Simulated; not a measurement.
# Timings for C4H5N: LDA, CCSD(T) and more

C4H5N (SMILES CC1=NC=C1) has 10 atoms, and is taken here as neutral and with spin multiplicity 1. A run at the CCSD(T)/def2-TZVPP level (225 basis functions) finished in 2.3 min, on 2 threads of an Arm Neoverse V1.

Neighbour distances: C–N 1.28 to 1.53 Å, C–C 1.33 to 1.55 Å, C–H 1.08 to 1.10 Å. Single points, run with an electronic-structure code. Hardware for each run: 2 threads of an Arm Neoverse V1.

| Method | Basis | Energy (hartree) | Correlation energy (hartree) | HOMO–LUMO gap (eV) | Dipole (D) | Wall time | Notes |
| --- | --- | --- | --- | --- | --- | --- | --- |
| LDA | def2-TZVPP (225 functions) | −208.24335 | – | 2.26 | – | 1.6 s |  |
| revPBE-D4 | def2-TZVPP (225 functions) | −210.10201 | – | 2.33 | – | 2.5 s |  |
| B97M-V | def2-TZVPP (225 functions) | −210.12841 | – | 2.68 | – | 11 s |  |
| r²SCAN-D4 | def2-TZVPP (225 functions) | −210.00471 | – | 2.56 | 2.32 | 6.0 s | also forces |
| HF | def2-SVP (95 functions) | −208.53588 | – | – | 2.50 | 0.85 s | also forces |
| HSE06-D4 | def2-TZVPP (225 functions) | −209.87143 | – | 3.64 | – | 3.6 s |  |
| LC-ωPBE | def2-TZVPP (225 functions) | −209.98378 | – | 9.65 | – | 3.2 s |  |
| PBE0-D4 | def2-TZVPP (225 functions) | −209.88362 | – | 4.44 | – | 3.3 s |  |
| B2PLYP | def2-TZVPP (225 functions) | −209.94863 | – | – | – | 7.5 s | 5 frozen orbitals |
| MP2 | def2-QZVPP (435 functions) | −209.67420 | −0.89026 | – | – | 35 s | 5 frozen orbitals |
| RPA@PBE | def2-TZVPP (225 functions) | −210.07324 | −1.34747 | – | – | 8.0 s | 5 frozen orbitals |
| CCSD(T) | def2-TZVPP (225 functions) | −209.68455 | −0.90999 | – | – | 2.3 min | 5 frozen orbitals |

At the same numerical settings on the same kind of machine, B2PLYP/def2-TZVPP took about 4.8 times as long as LDA/def2-TZVPP, RPA@PBE/def2-TZVPP about 5.2 times and CCSD(T)/def2-TZVPP about 89 times. No ratio to LDA/def2-TZVPP is drawn for r²SCAN-D4/def2-TZVPP or MP2/def2-QZVPP, since the runs differ in settings.

The CCSD(T)/def2-TZVPP run was launched with `dft run in.yaml --threads 2 --pin off --events-out ev --progress --plain --max-ram 4352MiB`.

Each time is the wall time of a single run on a shared host, where other jobs can slow it. The program was a development build of December 2026, and later builds may differ in speed. Unless noted, its times include a search for a lower state from other starts. The results hold for the settings shown, and need not be converged.
